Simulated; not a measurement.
How long does r²SCAN take for CH4CuGe?

CH4CuGe (SMILES [CuH-][CH2][GeH]) has 7 atoms, and is taken here with a charge of −1 and with spin multiplicity 3, which need not be its ground state. A run at the r²SCAN-D4/def2-SVPD level (124 basis functions) needed 7.5 s, on 2 threads of an Arm Neoverse V1.

Neighbour distances include: Ge–C 2.10 Å, Cu–C 2.00 Å, Ge–H 1.70 Å, Cu–H 1.56 Å. Single points, computed with an electronic-structure code. Settings: unrestricted. Each run used 2 threads of an Arm Neoverse V1.

Method     Basis                      Energy (hartree)  Wall time  Notes
r²SCAN-D4  def2-SVPD (124 functions)  −3757.43431       7.5 s      no search from other starts
HF         STO-3G (45 functions)      −3711.76015       13 s

No cost ratio is given, since the runs differ in settings. ⟨S²⟩ of the unrestricted determinant reaches 3.59, against 2.00 for a pure spin state.

The r²SCAN-D4/def2-SVPD run was launched with:
    dft run input.yaml --threads 2 --pin off --max-ram 4350MiB --events-out events.jsonl --progress --plain --runs-dir runs

Times are wall-clock times, each measured once on a host shared with other jobs, which makes it rough. The times of the program are those of a development build of December 2026. Unless noted, its times include a search for a lower state from other starts. The results hold for the settings shown, and need not be converged.
